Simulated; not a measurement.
# C4H2F2O: results and run times by method

C4H2F2O (SMILES Fc1cocc1F) has 9 atoms, and is taken here as neutral and with spin multiplicity 1. A run at the CCSD(T)/def2-SVP level (108 basis functions) needed 27 s, on 2 threads of an Intel Xeon at 2.5 GHz (Skylake/Cascade Lake). Every run below took under a minute.

Neighbour distances: C–F 1.33 Å, C–O 1.36 Å, C–C 1.37 to 1.43 Å, C–H 1.09 Å. Single points, computed with an electronic-structure code. Each one ran with 2 threads of an Intel Xeon at 2.5 GHz (Skylake/Cascade Lake).

| Method | Basis | Energy (hartree) | Correlation energy (hartree) | Wall time | Notes |
| --- | --- | --- | --- | --- | --- |
| MP2 | def2-TZVPP (245 functions) | −427.82234 | −1.34109 | 18 s | 7 frozen orbitals |
| CCSD(T) | def2-SVP (108 functions) | −427.08314 | −1.11517 | 27 s | 7 frozen orbitals |

No cost ratio is given, since the runs differ in settings.

Another geometry was used too. Neighbour distances: C–F 1.33 Å, C–O 1.34 Å, C–C 1.36 to 1.42 Å, C–H 1.07 Å. Single point, run with an electronic-structure code. Settings: def2-SVP (108 functions); no search from other starts. r²SCAN-D4 took 5.4 s on 2 threads of an Intel Xeon at 2.5 GHz (Skylake/Cascade Lake). Result: energy −427.94411 hartree, HOMO–LUMO gap 5.30 eV.

The CCSD(T)/def2-SVP run was launched with `dft run input.yaml --threads 2 --pin off --max-ram 5220MiB --events-out events.jsonl --progress --plain --runs-dir runs`.

Each time is the wall time of a single run on a host shared with other jobs, which makes it rough. The program was a development build of December 2026, and later builds may differ in speed. Unless noted, its times include a search for a lower state from other starts. The results hold for the settings shown, and need not be converged.
